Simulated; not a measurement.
# SnH3OCl: results and run times by method

SnH3OCl has 6 atoms, and is taken here as neutral and with spin multiplicity 1. A geometry optimisation at the B3LYP-D4/def2-SVP level (73 basis functions) finished in 94 s, on 1 thread of an AMD EPYC 7R43 (Zen 3). Every run below took under five minutes.

Neighbour distances at the start: Sn–Cl 2.41 Å, Sn–H 1.80 Å, O–H 0.97 to 0.98 Å. No bond of normal length joins SnHCl and H2O, which come within 2.95 Å. Geometry optimisation, run with an electronic-structure code. Settings: def2-SVP (73 functions); core potential. B3LYP-D4 took 94 s on 1 thread of an AMD EPYC 7R43 (Zen 3). Result: energy −751.46916 hartree, dipole 2.85 D.

Neighbour distances at the start: Sn–Cl 2.42 Å, Sn–H 1.79 Å, O–H 0.98 to 0.99 Å. No bond of normal length joins SnHCl and H2O, which come within 2.47 Å. Geometry optimisation, computed with an electronic-structure code. Settings: def2-SVP (73 functions); core potential. LDA took 21 s on 1 thread of an Arm Neoverse V1. Result: energy −748.98016 hartree, dipole 2.97 D.

The B3LYP-D4 run was launched with `dft run input.yaml --threads 1 --pin off --max-ram 2048MiB --backend cpu --events-out ev --progress --plain --runs-dir out`.

Each time is the wall time of a single run on a shared host, where other jobs can slow it. The times of the program are those of a development build of December 2026. Unless noted, its times include a search for a lower state from other starts. The results hold for the settings shown, and need not be converged.
